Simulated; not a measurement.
# Ge25H12: results and run times by method

The system is a slab of composition Ge25H12. A run at the HSE06 level (37 atoms, 2×2×1 k mesh) took 13 min, on 16 threads of an Arm Neoverse V1.

Cell: 37 atoms, edges of 8.148, 8.148 and 29.397 Å, angles of 90°. Single points with fields on a grid, computed with an electronic-structure code. Settings: no spin polarisation.
- PBE (plane waves to 420 eV with PAW; 2×2×1 mesh): 22 s on 16 threads of an Intel Xeon Platinum 8259CL (Cascade Lake); gap 0.45 eV
- r²SCAN (plane waves to 500 eV with PAW; 4×4×1 mesh): 2.4 min on 16 threads of an Arm Neoverse N1; gap 0.63 eV
- HSE06 (plane waves to 420 eV with PAW; 2×2×1 mesh): 13 min on 16 threads of an Arm Neoverse V1; gap 0.98 eV

No ratio to PBE is drawn for r²SCAN or HSE06, since the runs differ in hardware or settings. From PBE to HSE06 the gap goes from 0.45 to 0.98 eV.

The HSE06 run was launched with `dft run input.yaml --threads 16 --pin off --max-ram 32768MiB --backend cpu --events-out ev --progress --plain --runs-dir out`.

Times are wall-clock times, each measured once on a shared host, where other jobs can slow it. The times of the program are those of a development build of December 2026. Gaps lie between the cell's highest filled and lowest empty level on the k mesh. Results belong to these settings; their convergence is not shown here.
